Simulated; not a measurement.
# CF2OZn at 2 levels of theory: results, times and hardware

CF2OZn has 5 atoms, and is taken here with a charge of +1 and with spin multiplicity 2. A run at the r²SCAN-D4/def2-SVP level (87 basis functions) needed 5.7 s, on 1 thread of an Arm Neoverse V1.

Neighbour distances: Zn–F 1.73 Å, Zn–C 2.03 Å, C–O 1.10 Å. Single points, computed with an electronic-structure code. Settings: unrestricted. Each one ran with 1 thread of an Arm Neoverse V1.

| Method | Basis | Energy (hartree) | Wall time | Notes |
| --- | --- | --- | --- | --- |
| r²SCAN-D4 | def2-SVP (87 functions) | −2091.36905 | 5.7 s | no search from other starts |
| HF | STO-3G (38 functions) | −2064.53118 | 3.6 s |  |

No cost ratio is given, since the runs differ in settings.

The r²SCAN-D4/def2-SVP run was launched with `dft run input.yaml --threads 1 --pin off --max-ram 2610MiB --events-out events.jsonl --progress --plain --runs-dir runs`.

Times are wall-clock times, each measured once on a host shared with other jobs, which makes it rough. The program was a development build of December 2026, and later builds may differ in speed. Unless noted, its times include a search for a lower state from other starts. Results belong to these settings; their convergence is not shown here.
